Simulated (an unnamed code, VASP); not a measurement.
# Sc2BSb3 at 2 levels of theory: results, times and hardware

The system is a periodic cell of composition Sc2BSb3. A run at the r²SCAN level (12 atoms, 6×6×6 k mesh) took 1.9 min in the unnamed code, on 1 thread of an AMD EPYC 9R45 (Zen 5).

Starting cell: 12 atoms, space group P1, edges of 5.978, 6.092 and 8.310 Å, angles of 111.8°, 91.4° and 90.8°, 23.41 Å³ per atom. Relaxation of cell and atoms, run with VASP 6.6.1. Settings: plane waves to 600 eV with PAW (B, Sb, Sc_sv); a 4×4×4 k mesh; no spin polarisation; PBE with 1 MPI rank on an Intel Xeon. Result: relaxed volume 23.12 Å³/atom, no gap.

Another cell: 12 atoms, space group Cmc2_1, edges of 8.315, 8.315 and 5.950 Å, angles of 90°, 90° and 42.5°, 23.14 Å³ per atom. Single point with forces and stress, computed with the unnamed code. Settings: plane waves to 500 eV with PAW; a 6×6×6 k mesh; no spin polarisation. r²SCAN took 1.9 min on 1 thread of an AMD EPYC 9R45 (Zen 5). Result: no gap, pressure −0.5 GPa, largest force 0.164 eV/Å.

The r²SCAN run was launched with `dft run input.yaml --threads 1 --pin off --max-ram 2560MiB --backend cpu --events-out ev --progress --plain --runs-dir out`.

Each time is the wall time of a single run on a shared host, where other jobs can slow it. The times of the unnamed code are those of a development build of December 2026. The results hold for the settings shown, and need not be converged.
